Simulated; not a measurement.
# CH3Cl2Pb: results and run times by method

CH3Cl2Pb has 7 atoms, and is taken here with a charge of −1 and with spin multiplicity 1. A run at the CCSD(T)/def2-SVPD level (130 basis functions) needed 7.8 s, on 4 threads of an Intel Xeon Platinum 8375C (Ice Lake). Every run below took under ten seconds.

Neighbour distances include: Pb–Cl 2.71 Å, Pb–C 2.40 Å, C–Cl 1.85 Å, Pb–H 1.90 Å. Single points, computed with an electronic-structure code. Settings: core potential. Each one ran with 4 threads of an Intel Xeon Platinum 8375C (Ice Lake).

| Method | Basis | Energy (hartree) | Correlation energy (hartree) | HOMO–LUMO gap (eV) | Wall time | Notes |
| --- | --- | --- | --- | --- | --- | --- |
| PBE0 | def2-TZVPD (212 functions) | −1152.97368 | – | 4.84 | 3.3 s | also forces |
| MP2 | def2-TZVPPD (246 functions) | −1151.54596 | −0.98549 | – | 3.6 s | 15 frozen orbitals |
| CCSD(T) | def2-SVPD (130 functions) | −1150.84959 | −0.63754 | – | 7.8 s | 15 frozen orbitals |

No ratio to PBE0/def2-TZVPD is drawn for MP2/def2-TZVPPD or CCSD(T)/def2-SVPD, since the runs differ in settings.

The CCSD(T)/def2-SVPD run was launched with `dft run input.yaml --threads 4 --pin off --max-ram 6960MiB --events-out events.jsonl --progress --plain --runs-dir runs`.

Times are wall-clock times, each measured once on a shared host, where other jobs can slow it. The times of the program are those of a development build of December 2026. Unless noted, its times include a search for a lower state from other starts. Results belong to these settings; their convergence is not shown here.
